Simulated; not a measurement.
# What r²SCAN and CCSD(T) cost for C4H4BrCl

C4H4BrCl (SMILES ClC1=CC(Br)C1) has 10 atoms, and is taken here as neutral and with spin multiplicity 1. A run at the CCSD(T)/def2-SVP level (126 basis functions) took 26 s, on 2 threads of an Intel Xeon at 2.7 GHz. Every run below took under a minute.

Neighbour distances: C–Br 1.98 Å, C–Cl 1.72 Å, C–C 1.34 to 1.56 Å, C–H 1.09 to 1.10 Å. Single points, computed with an electronic-structure code. Each one ran with 2 threads of an Intel Xeon at 2.7 GHz.

| Method | Basis | Energy (hartree) | Correlation energy (hartree) | Wall time | Notes |
| --- | --- | --- | --- | --- | --- |
| MP2 | def2-TZVPP (270 functions) | −3186.83600 | −1.11074 | 19 s | 18 frozen orbitals |
| CCSD(T) | def2-SVP (126 functions) | −3186.05088 | −0.97211 | 26 s | 18 frozen orbitals |

No cost ratio is given, since the runs differ in settings.

Another geometry was used too. Neighbour distances: C–Br 1.96 Å, C–Cl 1.70 Å, C–C 1.34 to 1.55 Å, C–H 1.07 to 1.09 Å. Single point, computed with an electronic-structure code. Settings: def2-SVP (126 functions); no search from other starts. r²SCAN-D4 took 2.6 s on 2 threads of an Intel Xeon at 2.7 GHz. Result: energy −3188.43697 hartree.

The CCSD(T)/def2-SVP run was launched with `dft run input.yaml --threads 2 --pin off --max-ram 4350MiB --events-out events.jsonl --progress --plain --runs-dir runs`.

Each time is the wall time of a single run on a shared host, where other jobs can slow it. The program was a development build of December 2026, and later builds may differ in speed. Unless noted, its times include a search for a lower state from other starts. The results hold for the settings shown, and need not be converged.
